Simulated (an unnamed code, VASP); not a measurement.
# What r²SCAN cost for Li2Ca

The system is a crystal of composition Li2Ca. A relaxation of cell and atoms at the r²SCAN level (3 atoms, 4×4×4 k mesh) needed 12 s in the unnamed code, on 2 threads of an Intel Xeon at 2.5 GHz (Skylake/Cascade Lake).

Starting cell: 3 atoms, space group Fm-3m, edges of 5.342 Å, angles of 60°, 35.93 Å³ per atom. Relaxation of cell and atoms, computed with the unnamed code. Settings: plane waves to 500 eV with PAW; a 4×4×4 k mesh; no spin polarisation. r²SCAN took 12 s on 2 threads of an Intel Xeon at 2.5 GHz (Skylake/Cascade Lake). Result: relaxed volume 36.52 Å³/atom, no gap.

Another cell: 3 atoms, space group Fm-3m, edges of 5.335 Å, angles of 60°, 35.80 Å³ per atom. Single point with fields on a grid, computed with VASP 6.6.1. Settings: plane waves to 750 eV with PAW (Ca_sv, Li_sv); a 12×12×12 k mesh; no spin polarisation; PBE. Result: no gap, pressure 0.0 GPa.

The r²SCAN run was launched with `dft run input.yaml --threads 2 --pin off --max-ram 5120MiB --backend cpu --events-out ev --progress --plain --runs-dir out`.

Each time is the wall time of a single run on a shared host, where other jobs can slow it. The unnamed code was a development build of December 2026, and later builds may differ in speed. The results hold for the settings shown, and need not be converged.
